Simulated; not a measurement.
# Timings for C2H9BO: PBE, CCSD(T) and more

C2H9BO has 13 atoms, and is taken here as neutral and with spin multiplicity 1. A run at the CCSD(T)/def2-TZVPP level (250 basis functions) finished in 2.5 min, on 4 threads of an Intel Xeon at 2.5 GHz.

Neighbour distances include: B–O 1.35 Å, C–C 1.52 Å, O–H 0.96 Å, C–H 1.09 Å. No bond of normal length joins BH3O and C2H6, which come within 2.81 Å. The geometry need not be a minimum. Single points, run with an electronic-structure code. Hardware for each run: 4 threads of an Intel Xeon at 2.5 GHz.

| Method | Basis | Energy (hartree) | Correlation energy (hartree) | HOMO–LUMO gap (eV) | Wall time | Notes |
| --- | --- | --- | --- | --- | --- | --- |
| BLYP-D4 | def2-TZVPP (250 functions) | −181.73534 | – | – | 4.5 s |  |
| PBE-D4 | def2-TZVPP (250 functions) | −181.55818 | – | – | 4.2 s |  |
| B97M-V | def2-TZVPP (250 functions) | −181.79337 | – | – | 12 s |  |
| r²SCAN-D4 | def2-TZVPP (250 functions) | −181.69420 | – | – | 6.0 s |  |
| HF | STO-3G (29 functions) | −178.28852 | – | – | 0.46 s |  |
| B3LYP-D4 | def2-TZVPP (250 functions) | −181.83568 | – | – | 5.5 s |  |
| PBE0-D4 | def2-TZVPP (250 functions) | −181.58558 | – | 8.48 | 4.9 s |  |
| ωB97M-V | def2-TZVPP (250 functions) | −181.70321 | – | – | 11 s |  |
| B2PLYP | def2-TZVPP (250 functions) | −181.64835 | – | – | 11 s | 4 frozen orbitals |
| MP2 | def2-QZVPP (498 functions) | −181.41421 | −0.77144 | – | 48 s | 4 frozen orbitals |
| RPA@PBE | def2-TZVPP (250 functions) | −181.82515 | −1.23074 | – | 9.5 s | 4 frozen orbitals |
| CCSD(T) | def2-TZVPP (250 functions) | −181.42936 | −0.79589 | – | 2.5 min | 4 frozen orbitals |

At the same numerical settings on the same kind of machine, B2PLYP/def2-TZVPP took about 2.5 times as long as PBE-D4/def2-TZVPP, RPA@PBE/def2-TZVPP about 2.3 times and CCSD(T)/def2-TZVPP about 36 times. No ratio to PBE-D4/def2-TZVPP is drawn for MP2/def2-QZVPP, since the runs differ in settings.

The CCSD(T)/def2-TZVPP run was launched with `dft run in.yaml --threads 4 --pin off --events-out ev --progress --plain --max-ram 9574MiB`.

Each time is the wall time of a single run on a shared host, where other jobs can slow it. The program was a development build of December 2026, and later builds may differ in speed. Unless noted, its times include a search for a lower state from other starts. The results hold for the settings shown, and need not be converged.
